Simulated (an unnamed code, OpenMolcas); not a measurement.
Timings for AlHOClF: PBE, CCSD(T) and more

AlHOClF (SMILES [OH][Al]([F])[Cl]) has 5 atoms, and is taken here as neutral and with spin multiplicity 1. A run at the CCSD(T)/def2-QZVPP level (284 basis functions) finished in 3.0 s in the unnamed code, on one NVIDIA H100 GPU and 2 threads of an AMD EPYC 7R13 (Zen 3).

Neighbour distances: Al–Cl 2.08 Å, Al–F 1.63 Å, Al–O 1.68 Å, O–H 0.96 Å. Single points, computed with the unnamed code.

Method        Basis                       Energy (hartree)  Correlation energy (hartree)  HOMO–LUMO gap (eV)  Dipole (D)  Wall time  Hardware                                            Notes
LDA           def2-TZVPP (160 functions)  −874.90179        –                             6.05                –           0.76 s     2 threads, AMD EPYC 7R13 (Zen 3)
revPBE-D4     def2-TZVPP (160 functions)  −878.41665        –                             6.24                –           1.1 s      2 threads, AMD EPYC 7R13 (Zen 3)
B97M-V        def2-TZVPP (160 functions)  −878.37454        –                             6.82                –           4.0 s      2 threads, AMD EPYC 7R13 (Zen 3)
r²SCAN-D4     def2-TZVPP (160 functions)  −878.48229        –                             7.04                1.96        2.5 s      2 threads, AMD EPYC 7R13 (Zen 3)                    also forces
CAM-B3LYP-D4  def2-TZVPP (160 functions)  −878.59449        –                             10.80               –           1.9 s      2 threads, AMD EPYC 7R13 (Zen 3)
HSE06-D4      def2-TZVPP (160 functions)  −878.15143        –                             7.77                –           1.8 s      2 threads, AMD EPYC 7R13 (Zen 3)
PBE0-D4       def2-TZVPP (160 functions)  −878.17249        –                             8.55                –           1.6 s      2 threads, AMD EPYC 7R13 (Zen 3)
PBE-QIDH      def2-TZVPP (160 functions)  −877.98333        –                             –                   –           2.6 s      2 threads, AMD EPYC 7R13 (Zen 3)                    12 frozen orbitals
RPA@PBE       def2-TZVPP (160 functions)  −877.73003        −1.15332                      –                   –           2.3 s      2 threads, AMD EPYC 7R13 (Zen 3)                    12 frozen orbitals
CCSD(T)       def2-TZVPP (160 functions)  −877.41850        −0.79432                      –                   –           1.7 s      1 × NVIDIA H100 + 2 threads, AMD EPYC 7R13 (Zen 3)  12 frozen orbitals
CCSD(T)       def2-QZVPP (284 functions)  −877.51756        −0.86436                      –                   –           3.0 s      1 × NVIDIA H100 + 2 threads, AMD EPYC 7R13 (Zen 3)  12 frozen orbitals

With matching settings and hardware, PBE0-D4/def2-TZVPP took about 1.4 times as long as revPBE-D4/def2-TZVPP, PBE-QIDH/def2-TZVPP about 2.3 times and RPA@PBE/def2-TZVPP about 2.0 times. No ratio to revPBE-D4/def2-TZVPP is drawn for r²SCAN-D4/def2-TZVPP, CCSD(T)/def2-TZVPP or CCSD(T)/def2-QZVPP, since the runs differ in hardware or settings.

Another geometry was used too. Neighbour distances: Al–Cl 2.01 Å, Al–F 1.65 Å, Al–O 1.64 Å, O–H 0.95 Å. Single points, computed with OpenMolcas 26.06. Hardware for each run: 1 thread of an Arm Neoverse V1.

Method   Basis                    Energy (hartree)  Correlation energy (hartree)  HOMO–LUMO gap (eV)  Dipole (D)  Notes
TPSS     cc-pVTZ (142 functions)  −878.64321        –                             6.49                1.91        also forces
HF       def2-SVP (69 functions)  −876.14726        –                             15.28               2.10        also forces
PBE0     def2-SVP (69 functions)  −877.69210        –                             8.71                2.04        also forces
CCSD(T)  MINI (29 functions)      −871.82343        −0.08459                      –                   –           12 frozen orbitals; Cholesky decomposition

Neighbour distances at the start: Al–Cl 2.23 Å, Al–F 1.69 Å, Al–O 1.78 Å, O–H 1.01 Å. Geometry optimisations, computed with the unnamed code.

Method     Basis                    Energy (hartree)  Dipole (D)  Wall time  Hardware
PBE-D4     def2-SVP (69 functions)  −877.63679        1.85        11 s       1 thread, Arm Neoverse V2
r²SCAN-D4  6-31G (46 functions)     −878.23728        3.32        40 s       1 thread, Arm Neoverse V1
BHLYP      6-31G* (70 functions)    −878.39110        2.12        27 s       1 thread, Arm Neoverse V1

No ratio to PBE-D4/def2-SVP is drawn for r²SCAN-D4/6-31G or BHLYP/6-31G*, since the runs differ in hardware and settings.

The CCSD(T)/def2-QZVPP run was launched with:
    dft run in.yaml --threads 2 --pin off --events-out ev --progress --plain --max-ram 31744MiB --backend cuda --devices 0, --max-vram 18GiB

Times are wall-clock times, each measured once on a host shared with other jobs, which makes it rough. Other jobs may have used the GPU too. The unnamed code was a development build of December 2026, and later builds may differ in speed. Unless noted, its times include a search for a lower state from other starts. Results belong to these settings; their convergence is not shown here.
